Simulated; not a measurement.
How long does r²SCAN take for C2H9GeO?

C2H9GeO (SMILES C[OH+][GeH2][CH3]) has 13 atoms, and is taken here with a charge of +1 and with spin multiplicity 1. A run at the r²SCAN-D4/def2-SVP level (119 basis functions) needed 1.1 s, on 2 threads of an Intel Xeon 6975P-C (Granite Rapids). Every run below took under ten seconds.

Neighbour distances include: Ge–O 2.09 Å, Ge–C 1.96 Å, C–O 1.44 Å, Ge–H 1.51 Å. Single points, run with an electronic-structure code. Hardware for each run: 2 threads of an Intel Xeon 6975P-C (Granite Rapids).

Method     Basis                     Energy (hartree)  HOMO–LUMO gap (eV)  Wall time  Notes
r²SCAN-D4  def2-SVP (119 functions)  −2233.11712       6.59                1.1 s      no search from other starts
HF         STO-3G (42 functions)     −2205.52291       –                   0.16 s

No ratio is drawn from the two times, since the runs differ in settings.

The r²SCAN-D4/def2-SVP run was launched with:
    dft run input.yaml --threads 2 --pin off --max-ram 4350MiB --events-out events.jsonl --progress --plain --runs-dir runs

Each time is the wall time of a single run on a host shared with other jobs, which makes it rough. The times of the program are those of a development build of December 2026. Unless noted, its times include a search for a lower state from other starts. Results belong to these settings; their convergence is not shown here.
